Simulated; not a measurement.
# How long does HSE06 take for Zn8Ga15O32?

The system is a supercell of composition Zn8Ga15O32 with a charge of −3 per cell. A run at the HSE06 level (55 atoms, 1×1×1 shifted k mesh) finished in 11 s, on one NVIDIA GB200 GPU and 8 threads of an Arm Neoverse V2. Every run below took under a minute.

Cell: 55 atoms, edges of 8.340 Å, angles of 90°, 10.55 Å³ per atom. Single point with forces, populations and analysis of states, run with an electronic-structure code. Settings: plane waves to 420 eV with PAW; a 1×1×1 shifted k mesh; no spin polarisation; symmetry off. HSE06 took 11 s on one NVIDIA GB200 GPU and 8 threads of an Arm Neoverse V2. Result: gap 5.19 eV, largest force 0.264 eV/Å.

Starting cell: 55 atoms, edges of 8.340 Å, angles of 90°, 10.55 Å³ per atom. Its atoms' positions may differ from those above. Relaxation of the atoms, computed with an electronic-structure code. Further output: populations. Settings: plane waves to 420 eV with PAW; a 1×1×1 shifted k mesh; no spin polarisation; symmetry off. PBEsol took 4.4 s on one NVIDIA GB300 GPU and 8 threads of an Arm Neoverse V2. Result: gap 3.30 eV.

The HSE06 run was launched with `dft run in.yaml --threads 8 --pin off --max-ram 118750MiB --runs-dir r --events-out ev --progress --plain --backend cuda --devices 0, --max-vram 170GiB`.

Times are wall-clock times, each measured once on a shared host, where other jobs can slow it. Other jobs may have used the GPU too. The times of the program are those of a development build of December 2026. Gaps lie between the cell's highest filled and lowest empty level on the k mesh. The 1×1×1 mesh is coarse, and a denser one would cost more. Results belong to these settings; their convergence is not shown here.
